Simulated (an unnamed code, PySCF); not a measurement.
# C3H3ClO at 2 levels of theory: results, times and hardware

C3H3ClO has 8 atoms, and is taken here with a charge of +1 and with spin multiplicity 2. A run at the PBE0-DH/cc-pVDZ level (89 basis functions) needed 6.0 s in the unnamed code, on 4 threads of an Arm Neoverse V1.

Neighbour distances: C–Cl 1.78 Å, C–O 1.18 Å, C–C 1.33 to 1.47 Å, C–H 1.08 Å. Single point, run with PySCF 2.14.0. Settings: 6-31G* (80 functions); unrestricted; B3LYP. Result: energy −651.12579 hartree.

Neighbour distances: C–Cl 1.78 Å, C–O 1.18 Å, C–C 1.33 to 1.47 Å, C–H 1.08 Å. Single point, run with the unnamed code. Settings: cc-pVDZ (89 functions); unrestricted. PBE0-DH (9 frozen orbitals) took 6.0 s on 4 threads of an Arm Neoverse V1. Result: energy −650.73601 hartree.

The PBE0-DH/cc-pVDZ run was launched with `dft run in.yaml --threads 4 --pin off --events-out ev --progress --plain --max-ram 10444MiB`.

Each time is the wall time of a single run on a shared host, where other jobs can slow it. The times of the unnamed code are those of a development build of December 2026. Unless noted, its times include a search for a lower state from other starts. The results hold for the settings shown, and need not be converged.
